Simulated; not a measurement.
# Timings for ZnGaNH4: r²SCAN, CCSD(T) and more

ZnGaNH4 (SMILES [NH2][Ga+][ZnH2-]) has 7 atoms, and is taken here as neutral and with spin multiplicity 1. A run at the CCSD(T)/def2-TZVP level (151 basis functions) finished in 52 s, on 2 threads of an Intel Xeon Platinum 8259CL (Cascade Lake).

Neighbour distances: Zn–Ga 2.84 Å, Ga–N 1.87 Å, Zn–H 1.50 to 1.51 Å, N–H 1.02 Å. Single points, computed with an electronic-structure code. Each one ran with 2 threads of an Intel Xeon Platinum 8259CL (Cascade Lake).

| Method | Basis | Energy (hartree) | HOMO–LUMO gap (eV) | Wall time | Notes |
| --- | --- | --- | --- | --- | --- |
| r²SCAN-D4 | def2-SVP (97 functions) | −3760.77744 | 3.70 | 1.8 s | no search from other starts |
| HF | STO-3G (45 functions) | −3714.09284 | – | 5.1 s |  |

No cost ratio is given, since the runs differ in settings.

Another geometry was used too. Neighbour distances: Zn–Ga 2.51 Å, Ga–N 1.86 Å, Zn–H 1.54 to 1.59 Å, N–H 1.01 Å. Single point, run with an electronic-structure code. Settings: def2-TZVP (151 functions). CCSD(T) (15 frozen orbitals) took 52 s on 2 threads of an Intel Xeon Platinum 8259CL (Cascade Lake). Result: energy −3758.90414 hartree, correlation energy −1.08317 hartree.

The CCSD(T)/def2-TZVP run was launched with `dft run input.yaml --threads 2 --pin off --max-ram 4350MiB --events-out events.jsonl --progress --plain --runs-dir runs`.

Each time is the wall time of a single run on a shared host, where other jobs can slow it. The times of the program are those of a development build of December 2026. Unless noted, its times include a search for a lower state from other starts. Results belong to these settings; their convergence is not shown here.
